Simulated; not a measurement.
# Zr3Zn at 2 levels of theory: results, times and hardware

The system is a crystal of composition Zr3Zn. A relaxation of cell and atoms at the r²SCAN level (4 atoms, 4×4×4 k mesh) finished in 24 s, on 1 thread of an Arm Neoverse V2.

Starting cell: 4 atoms, space group Fm-3m, edges of 4.993 Å, angles of 60°, 22.01 Å³ per atom. Relaxations of cell and atoms, computed with an electronic-structure code. Settings: a 4×4×4 k mesh; no spin polarisation.

| Method | Basis | Relaxed volume (Å³/atom) | Gap (eV) | Wall time | Hardware |
| --- | --- | --- | --- | --- | --- |
| PBE | PAW, 420 eV | 20.64 | none | 10 s | 1 thread, Arm Neoverse V1 |
| r²SCAN | PAW, 500 eV | 20.45 | none | 24 s | 1 thread, Arm Neoverse V2 |

No cost ratio is given, since the runs differ in hardware and settings.

The r²SCAN run was launched with `dft run input.yaml --threads 1 --pin off --max-ram 2560MiB --backend cpu --events-out ev --progress --plain --runs-dir out`.

Each time is the wall time of a single run on a shared host, where other jobs can slow it. The times of the program are those of a development build of December 2026. Results belong to these settings; their convergence is not shown here.
